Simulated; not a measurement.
Timings for CH6InO: PBE, CCSD(T) and more

CH6InO has 9 atoms, and is taken here with a charge of −1 and with spin multiplicity 1. A run at the CCSD(T)/def2-TZVPPD level (235 basis functions) took 6.9 min, on 4 threads of an Arm Neoverse V1, building on an earlier run. Every run below took under ten minutes.

Neighbour distances: In–O 2.10 Å, C–O 1.38 Å, In–H 1.76 to 1.78 Å, C–H 1.11 Å. Single points, computed with an electronic-structure code. Settings: no search from other starts; core potential; started from an earlier run. Each run used 4 threads of an Arm Neoverse V1.

Method      Basis                        Energy (hartree)  Correlation energy (hartree)  HOMO–LUMO gap (eV)  Wall time  Notes
PBE-D4      def2-TZVPD (187 functions)   −307.00052        –                             3.60                1.5 s
revPBE-D4   def2-TZVPD (187 functions)   −307.16906        –                             3.49                1.6 s
r²SCAN-D4   def2-TZVPD (187 functions)   −307.14692        –                             4.54                3.5 s      also forces
HSE06-D4    def2-TZVPD (187 functions)   −306.99815        –                             4.77                2.3 s
PBE0-D4     def2-TZVPD (187 functions)   −307.00688        –                             5.42                2.1 s
r²SCANh-D4  def2-TZVPD (187 functions)   −307.12624        –                             5.17                3.7 s
PBE-QIDH    def2-TZVPD (187 functions)   −306.77824        –                             –                   4.0 s      6 frozen orbitals
MP2         def2-TZVPD (187 functions)   −306.20994        −0.73727                      –                   2.1 s      6 frozen orbitals
RPA@PBE     def2-TZVPD (187 functions)   −306.58310        −1.16225                      –                   4.3 s      6 frozen orbitals
CCSD(T)     def2-TZVPPD (235 functions)  −306.28004        −0.80609                      –                   6.9 min    6 frozen orbitals

No ratio to PBE-D4/def2-TZVPD is drawn for the higher levels, because of different settings or a start from an earlier run.

The CCSD(T)/def2-TZVPPD run was launched with:
    dft run in.yaml --threads 4 --pin off --events-out ev --progress --plain --max-ram 3916MiB

Times are wall-clock times, each measured once on a host shared with other jobs, which makes it rough. The times of the program are those of a development build of December 2026. The results hold for the settings shown, and need not be converged.
